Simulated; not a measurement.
# TiI2Cl2 at 3 levels of theory: results, times and hardware

TiI2Cl2 has 5 atoms, and is taken here as neutral and with spin multiplicity 3, which need not be its ground state. A run at the CCSD(T)/def2-SVP level (119 basis functions) needed 3.0 min, on 2 threads of an Arm Neoverse V1.

Neighbour distances: I–I 3.24 Å, Ti–I 2.73 Å, Ti–Cl 2.18 Å. Single points, computed with an electronic-structure code. Settings: unrestricted; core potential. Each run used 2 threads of an Arm Neoverse V1.
- MP2 (def2-TZVPP, 248 functions; 23 frozen orbitals): 1.7 min; energy −2362.72742 hartree, correlation energy −1.72468 hartree
- CCSD(T) (def2-SVP, 119 functions; 23 frozen orbitals): 3.0 min; energy −2361.35808 hartree, correlation energy −0.81023 hartree

No ratio is drawn from the two times, since the runs differ in settings.

Another geometry was used too. Neighbour distances: I–I 3.34 Å, Ti–I 2.75 to 2.76 Å, Ti–Cl 2.11 Å. Single point, run with an electronic-structure code. Settings: def2-SVP (119 functions); unrestricted; no search from other starts; core potential. r²SCAN-D4 took 11 s on 2 threads of an Arm Neoverse V1. Result: energy −2365.23040 hartree.

The CCSD(T)/def2-SVP run was launched with `dft run input.yaml --threads 2 --pin off --max-ram 5220MiB --events-out events.jsonl --progress --plain --runs-dir runs`.

Each time is the wall time of a single run on a host shared with other jobs, which makes it rough. The times of the program are those of a development build of December 2026. Unless noted, its times include a search for a lower state from other starts. The results hold for the settings shown, and need not be converged.
